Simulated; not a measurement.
# How long does PBE0 take for C2H7AlCl3P?

C2H7AlCl3P has 14 atoms, and is taken here as neutral and with spin multiplicity 3, which need not be its ground state. A run at the PBE0-D4/def2-TZVP level (289 basis functions) finished in 1.9 min, on 4 threads of an Intel Xeon at 2.7 GHz.

Neighbour distances include: Al–Cl 2.13 to 2.15 Å, Al–P 2.42 Å, C–P 1.83 Å, P–H 1.43 Å. Single points, run with an electronic-structure code. Settings: def2-TZVP (289 functions); unrestricted; no search from other starts. Each run used 4 threads of an Intel Xeon at 2.7 GHz.
- PBE-D4 (started from an earlier run): 16 s; energy −2043.98340 hartree
- r²SCAN-D4 (started from an earlier run): 58 s; energy −2044.75701 hartree
- PBE0-D4: 1.9 min; energy −2044.15338 hartree

No ratio to PBE-D4 is drawn for r²SCAN-D4 or PBE0-D4, because of different settings or a start from an earlier run.

The PBE0-D4 run was launched with `dft run in.yaml --threads 4 --pin off --events-out ev --progress --plain --max-ram 4787MiB`.

Each time is the wall time of a single run on a shared host, where other jobs can slow it. The times of the program are those of a development build of December 2026. Results belong to these settings; their convergence is not shown here.
